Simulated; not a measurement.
# Timings for C3H5F3Sn: LDA, CCSD(T) and more

C3H5F3Sn (SMILES C=C[CH2][Sn]([F])([F])[F]) has 12 atoms, and is taken here as neutral and with spin multiplicity 1. A run at the CCSD(T)/def2-SVP level (135 basis functions) took 35 s, on 4 threads of an Arm Neoverse V2. Every run below took under a minute.

Neighbour distances: Sn–F 1.90 Å, Sn–C 2.13 Å, C–C 1.33 to 1.49 Å, C–H 1.08 to 1.09 Å. Single points, run with an electronic-structure code. Settings: core potential. Hardware for each run: 4 threads of an Arm Neoverse V2.

| Method | Basis | Energy (hartree) | Correlation energy (hartree) | HOMO–LUMO gap (eV) | Dipole (D) | Wall time | Notes |
| --- | --- | --- | --- | --- | --- | --- | --- |
| LDA | def2-TZVPP (306 functions) | −628.08087 | – | 3.88 | – | 1.9 s |  |
| revPBE-D4 | def2-TZVPP (306 functions) | −631.35623 | – | 4.06 | – | 3.1 s |  |
| B97M-V | def2-TZVPP (306 functions) | −631.32145 | – | 4.37 | – | 13 s |  |
| r²SCAN-D4 | def2-TZVPP (306 functions) | −631.31316 | – | 4.43 | 4.81 | 7.0 s | also forces |
| HF | def2-TZVPD (332 functions) | −628.44278 | – | – | 5.05 | 8.5 s | also forces |
| HSE06-D4 | def2-TZVPP (306 functions) | −630.98122 | – | 5.30 | – | 6.0 s |  |
| PBE0-D4 | def2-TZVPP (306 functions) | −631.00224 | – | 6.06 | – | 5.5 s |  |
| r²SCAN0-D4 | def2-TZVPP (306 functions) | −631.22696 | – | 6.34 | – | 8.0 s |  |
| B2PLYP | def2-TZVPP (306 functions) | −630.95075 | – | – | – | 11 s | 10 frozen orbitals |
| MP2 | def2-TZVPP (306 functions) | −630.00567 | −1.56388 | – | – | 7.0 s | 10 frozen orbitals |
| RPA@PBE | def2-TZVPP (306 functions) | −630.70971 | −2.36791 | – | – | 12 s | 10 frozen orbitals |
| CCSD(T) | def2-SVP (135 functions) | −629.04565 | −1.14146 | – | – | 35 s | 10 frozen orbitals |

At the same numerical settings on the same kind of machine, B2PLYP/def2-TZVPP took about 5.5 times as long as LDA/def2-TZVPP, MP2/def2-TZVPP about 3.7 times and RPA@PBE/def2-TZVPP about 6.3 times. No ratio to LDA/def2-TZVPP is drawn for r²SCAN-D4/def2-TZVPP or CCSD(T)/def2-SVP, since the runs differ in settings.

The CCSD(T)/def2-SVP run was launched with `dft run in.yaml --threads 4 --pin off --events-out ev --progress --plain --max-ram 11315MiB`.

Times are wall-clock times, each measured once on a shared host, where other jobs can slow it. The program was a development build of December 2026, and later builds may differ in speed. Unless noted, its times include a search for a lower state from other starts. Results belong to these settings; their convergence is not shown here.
